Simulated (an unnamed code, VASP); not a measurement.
# What PBE and HSE06 cost for SnSiSeS2

The system is a crystal of composition SnSiSeS2. A run at the HSE06 level (5 atoms, 6×6×2 k mesh) finished in 12 min in the unnamed code, on 1 thread of an Intel Xeon 6975P-C (Granite Rapids).

Cell: 5 atoms, space group P3m1, edges of 3.513, 3.513 and 12.880 Å, angles of 90°, 90° and 120°, 27.53 Å³ per atom. Single points, run with the unnamed code. Settings: no spin polarisation. Hardware for each run: 1 thread of an Intel Xeon 6975P-C (Granite Rapids).
- PBE (plane waves to 420 eV with PAW; 12×12×2 mesh; started from an earlier run; also analysis of states): 9.6 s; gap 0.60 eV
- r²SCAN (plane waves to 500 eV with PAW; 12×12×2 mesh; also forces and stress): 17 s; gap 0.92 eV, pressure −1.3 GPa, largest force 0.333 eV/Å
- HSE06 (plane waves to 420 eV with PAW; 6×6×2 mesh; also forces, stress, bands on a path, DOS and populations): 12 min; gap 1.39 eV, pressure −2.1 GPa, largest force 0.470 eV/Å

No ratio to PBE is drawn for r²SCAN or HSE06, since the runs differ in settings.

The cell is the same as above. Single points with forces and stress, computed with VASP 6.6.1. Settings: no spin polarisation. Hardware for each run: 1 MPI rank on an Intel Xeon (Emerald Rapids).
- PBE (plane waves to 500 eV with PAW (S, Se, Si, Sn_d); 12×12×4 mesh): gap 0.61 eV, pressure 0.0 GPa, largest force 0.024 eV/Å
- r²SCAN (plane waves to 550 eV with PAW (S, Se, Si, Sn_d); 12×12×2 mesh): gap 0.93 eV, pressure −1.4 GPa, largest force 0.319 eV/Å
- HSE06 (plane waves to 400 eV with PAW (S, Se, Si, Sn_d); 6×6×2 mesh; also fields on a grid): gap 1.39 eV, pressure −2.2 GPa, largest force 0.497 eV/Å

The HSE06 (unnamed code) run was launched with `dft run input.yaml --threads 1 --pin off --max-ram 2560MiB --backend cpu --events-out ev --progress --plain --runs-dir out`.

Times are wall-clock times, each measured once on a shared host, where other jobs can slow it. The unnamed code was a development build of December 2026, and later builds may differ in speed. Gaps are read on the k mesh, which can miss the band edges. The results hold for the settings shown, and need not be converged.
